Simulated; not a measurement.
# Cu2B2O4: results and run times by method

Cu2B2O4 has 8 atoms, and is taken here with a charge of −1 and with spin multiplicity 2. A run at the B2PLYP/def2-TZVPPD level finished in 20 s, on 8 threads of an Arm Neoverse V2. Every run below took under five minutes.

Neighbour distances: Cu–Cu 2.46 Å, Cu–O 1.87 Å, B–O 1.24 to 1.28 Å. Single points, computed with an electronic-structure code. Settings: def2-TZVPPD; unrestricted. Hardware for each run: 8 threads of an Arm Neoverse V2.

| Method | Energy (hartree) | Wall time | Notes |
| --- | --- | --- | --- |
| LDA | −3623.98529 | 29 s |  |
| PBE-D4 | −3631.29996 | 61 s |  |
| r²SCAN-D4 | −3631.95926 | 3.1 min |  |
| B3LYP-D4 | −3632.28087 | 29 s |  |
| PBE0-D4 | −3631.27807 | 24 s |  |
| ωB97M-V | −3631.89136 | 2.2 min |  |
| B2PLYP | −3631.38431 | 20 s | 24 frozen orbitals |

No ratio to PBE-D4 is drawn for the higher levels, because of searches for a lower state.

The B2PLYP run was launched with `dft run input.yaml --threads 8 --pin off --max-ram 22528MiB --backend cpu --events-out ev --progress --plain --runs-dir out`.

Each time is the wall time of a single run on a host shared with other jobs, which makes it rough. The times of the program are those of a development build of December 2026. Unless noted, its times include a search for a lower state from other starts. Results belong to these settings; their convergence is not shown here.
